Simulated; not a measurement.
How long does CCSD(T) take for GaGeH3Cl2?

GaGeH3Cl2 (SMILES [Cl][Ga]([Cl])[GeH3]) has 7 atoms, and is taken here as neutral and with spin multiplicity 1. A run at the CCSD(T)/def2-TZVPP level (222 basis functions) took 39 s, on 4 threads of an AMD EPYC 9R45 (Zen 5). Every run below took under a minute.

Neighbour distances: Ga–Ge 2.43 Å, Ga–Cl 2.14 Å, Ge–H 1.53 to 1.54 Å. Single points, run with an electronic-structure code. Each one ran with 4 threads of an AMD EPYC 9R45 (Zen 5).

Method        Basis                       Energy (hartree)  Correlation energy (hartree)  HOMO–LUMO gap (eV)  Dipole (D)  Wall time  Notes
LDA           def2-TZVPP (222 functions)  −4915.02946       –                             4.45                –           0.50 s
BLYP-D4       def2-TZVPP (222 functions)  −4924.33817       –                             4.49                –           0.75 s
B97M-V        def2-TZVPP (222 functions)  −4923.21989       –                             4.95                –           2.6 s
r²SCAN-D4     def2-TZVPP (222 functions)  −4924.13598       –                             5.00                2.61        1.8 s      also forces
CAM-B3LYP-D4  def2-TZVPP (222 functions)  −4924.48383       –                             8.60                –           1.6 s
HSE06-D4      def2-TZVPP (222 functions)  −4923.38518       –                             5.67                –           1.5 s
PBE0-D4       def2-TZVPP (222 functions)  −4923.40099       –                             6.43                –           1.4 s
PBE-QIDH      def2-TZVPP (222 functions)  −4922.56556       –                             –                   –           2.1 s      28 frozen orbitals
MP2           def2-QZVPP (408 functions)  −4921.03292       −1.40505                      –                   –           7.0 s      28 frozen orbitals
RPA@PBE       def2-TZVPP (222 functions)  −4920.81233       −1.37441                      –                   –           1.5 s      28 frozen orbitals
CCSD(T)       def2-TZVPP (222 functions)  −4920.45007       −0.92952                      –                   –           39 s       28 frozen orbitals

With matching settings and hardware, PBE-QIDH/def2-TZVPP took about 0.81 times as long as B97M-V/def2-TZVPP, RPA@PBE/def2-TZVPP about 0.58 times and CCSD(T)/def2-TZVPP about 15 times. A ratio under one can come from fewer iterations or a quieter host. No ratio to B97M-V/def2-TZVPP is drawn for MP2/def2-QZVPP, since the runs differ in settings.

The CCSD(T)/def2-TZVPP run was launched with:
    dft run in.yaml --threads 4 --pin off --events-out ev --progress --plain --max-ram 10444MiB

Times are wall-clock times, each measured once on a host shared with other jobs, which makes it rough. The times of the program are those of a development build of December 2026. Unless noted, its times include a search for a lower state from other starts. Results belong to these settings; their convergence is not shown here.
